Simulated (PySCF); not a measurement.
# PbN3H8O at 2 levels of theory: results, times and hardware

PbN3H8O has 13 atoms, and is taken here with a charge of +1 and with spin multiplicity 1. A run at the TPSS level (122 basis functions) took 13 s in PySCF, on 2 threads of an Arm Neoverse V1, building on an earlier run. Every run below took under a minute.

Neighbour distances: Pb–O 2.41 Å, Pb–N 2.09 to 2.10 Å, O–H 0.97 Å, N–H 1.02 Å. Single points with forces, run with PySCF 2.14.0. Settings: Pb def2-SVP with ECP60, N def2-SVP, H def2-SVP, O def2-SVP (122 functions); density fitting; started from an earlier run. Hardware for each run: 2 threads of an Arm Neoverse V1.

| Method | Energy (hartree) | HOMO–LUMO gap (eV) | Wall time |
| --- | --- | --- | --- |
| PBE | −436.44204 | 2.87 | 8.8 s |
| TPSS | −436.66762 | 3.08 | 13 s |

No cost ratio is given, because of a start from an earlier run.

The TPSS run was launched with `OMP_NUM_THREADS=2 python run.py`.

Times are wall-clock times, each measured once on a host shared with other jobs, which makes it rough. The results hold for the settings shown, and need not be converged.
